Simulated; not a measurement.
# CH6Ge2 at 3 levels of theory: results, times and hardware

CH6Ge2 (SMILES [CH3][Ge][GeH3]) has 9 atoms, and is taken here as neutral and with spin multiplicity 1. A run at the CCSD(T)/def2-TZVP level (163 basis functions) took 37 s, on 2 threads of an Intel Xeon Platinum 8488C (Sapphire Rapids). Every run below took under a minute.

Neighbour distances: Ge–Ge 2.50 Å, Ge–C 2.00 Å, Ge–H 1.54 to 1.55 Å, C–H 1.10 to 1.11 Å. Single points, computed with an electronic-structure code. Hardware for each run: 2 threads of an Intel Xeon Platinum 8488C (Sapphire Rapids).
- PBE0 (def2-TZVPD, 199 functions; also forces): 5.1 s; energy −4195.12364 hartree, HOMO–LUMO gap 3.35 eV, dipole 1.23 D
- CCSD(T) (def2-TZVP, 163 functions; 19 frozen orbitals): 37 s; energy −4192.79294 hartree, correlation energy −0.71996 hartree

No ratio is drawn from the two times, since the runs differ in settings.

Another geometry was used too. Neighbour distances: Ge–Ge 2.93 Å, Ge–C 2.02 Å, Ge–H 1.61 to 1.81 Å, C–H 1.09 Å. Single point, run with an electronic-structure code. Settings: def2-SVP (108 functions); no search from other starts. r²SCAN-D4 took 1.1 s on 2 threads of an Intel Xeon Platinum 8488C (Sapphire Rapids). Result: energy −4195.07235 hartree, HOMO–LUMO gap 2.84 eV.

The CCSD(T)/def2-TZVP run was launched with `dft run input.yaml --threads 2 --pin off --max-ram 4350MiB --events-out events.jsonl --progress --plain --runs-dir runs`.

Times are wall-clock times, each measured once on a host shared with other jobs, which makes it rough. The program was a development build of December 2026, and later builds may differ in speed. Unless noted, its times include a search for a lower state from other starts. Results belong to these settings; their convergence is not shown here.
